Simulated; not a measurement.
# GeH2SO: results and run times by method

GeH2SO (SMILES [OH][Ge-]=[SH]) has 5 atoms, and is taken here with a charge of −1 and with spin multiplicity 2. A run at the CCSD(T)/def2-SVPD level (104 basis functions) finished in 26 s, on 2 threads of an Intel Xeon Platinum 8259CL (Cascade Lake). Every run below took under a minute.

Neighbour distances: Ge–S 2.43 Å, Ge–O 1.90 Å, S–H 1.35 Å, O–H 0.96 Å. Single points, computed with an electronic-structure code. Settings: unrestricted. Each one ran with 2 threads of an Intel Xeon Platinum 8259CL (Cascade Lake).
- MP2 (def2-TZVPPD, 179 functions; 15 frozen orbitals): 6.0 s; energy −2549.70187 hartree, correlation energy −0.66781 hartree
- CCSD(T) (def2-SVPD, 104 functions; 15 frozen orbitals): 26 s; energy −2549.15354 hartree, correlation energy −0.60580 hartree

No cost ratio is given, since the runs differ in settings.

Another geometry was used too. Neighbour distances: Ge–S 2.26 Å, Ge–O 1.80 Å, S–H 1.35 Å, O–H 0.97 Å. Single point, computed with an electronic-structure code. Settings: def2-TZVPD (158 functions); unrestricted; no search from other starts. PBE0 took 6.6 s on 1 thread of an Arm Neoverse V1. Result: energy −2551.25438 hartree.

Another geometry was used too. Neighbour distances: Ge–S 2.40 Å, Ge–O 1.96 Å, S–H 1.35 Å, O–H 0.95 Å. Single point, computed with an electronic-structure code. Settings: def2-SVPD (104 functions); unrestricted; no search from other starts. r²SCAN-D4 took 2.5 s on 2 threads of an Intel Xeon Platinum 8259CL (Cascade Lake). Result: energy −2551.19936 hartree.

The highest filled level lies above zero in at least one run, where the extra charge is then held only by the finite basis.

The CCSD(T)/def2-SVPD run was launched with `dft run input.yaml --threads 2 --pin off --max-ram 4350MiB --events-out events.jsonl --progress --plain --runs-dir runs`.

Each time is the wall time of a single run on a host shared with other jobs, which makes it rough. The times of the program are those of a development build of December 2026. Unless noted, its times include a search for a lower state from other starts. The results hold for the settings shown, and need not be converged.
